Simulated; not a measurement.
The cost of calculations on V4Ag2O11

The system is a crystal of composition V4Ag2O11. A run at the r²SCAN+U level (17 atoms, 6×6×3 k mesh) needed 37 s, on 6 threads of an Intel Xeon Platinum 8375C (Ice Lake). Every run below took under a minute.

Cell: 17 atoms, space group C2/m, edges of 7.854, 7.854 and 9.537 Å, angles of 126.7°, 126.7° and 26.4°, 12.13 Å³ per atom. Single points with forces and stress, run with an electronic-structure code.

Method    Basis                         k mesh  Gap (eV)  Pressure (GPa)  Largest force (eV/Å)  Wall time  Hardware                                         Notes
PBE       PAW, 420 eV                   6×6×2   0.73      2.6             0.785                 38 s       4 threads, Intel Xeon Platinum 8375C (Ice Lake)  spin-polarised; also populations
r²SCAN+U  PAW (an earlier set), 500 eV  6×6×3   1.01      −2.7            1.077                 37 s       6 threads, Intel Xeon Platinum 8375C (Ice Lake)  U = 1 eV on V; no spin polarisation; also fields on a grid

No ratio is drawn from the two times, since the runs differ in hardware and settings. The forces show that the atoms are well away from equilibrium.

The r²SCAN+U run was launched with:
    dft run input.yaml --threads 6 --pin off --max-ram 14336MiB --backend cpu --events-out ev --progress --plain --runs-dir out

Times are wall-clock times, each measured once on a host shared with other jobs, which makes it rough. The times of the program are those of a development build of December 2026. With spin, its times can include a search for a lower state. Gaps are read on the k mesh, which can miss the band edges. Some runs may not have reached the lowest state. Results belong to these settings; their convergence is not shown here.
